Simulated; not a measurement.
# How long does PBE0 take for CuPH3Cl?

CuPH3Cl has 6 atoms, and is taken here as neutral and with spin multiplicity 3, which need not be its ground state. A run at the PBE0-D4/def2-TZVP level (137 basis functions) took 7.5 s, on 4 threads of an Arm Neoverse V2.

Neighbour distances: Cu–Cl 2.09 Å, Cu–P 2.14 Å, P–H 1.42 Å. Single points, run with an electronic-structure code. Settings: def2-TZVP (137 functions); unrestricted; no search from other starts. Each run used 4 threads of an Arm Neoverse V2.
- PBE-D4 (started from an earlier run): 5.5 s; energy −2443.21433 hartree
- r²SCAN-D4 (started from an earlier run): 12 s; energy −2443.73913 hartree
- PBE0-D4: 7.5 s; energy −2443.27657 hartree

No ratio to PBE-D4 is drawn for r²SCAN-D4 or PBE0-D4, because of different settings or a start from an earlier run.

The PBE0-D4 run was launched with `dft run in.yaml --threads 4 --pin off --events-out ev --progress --plain --max-ram 3916MiB`.

Times are wall-clock times, each measured once on a host shared with other jobs, which makes it rough. The times of the program are those of a development build of December 2026. Results belong to these settings; their convergence is not shown here.
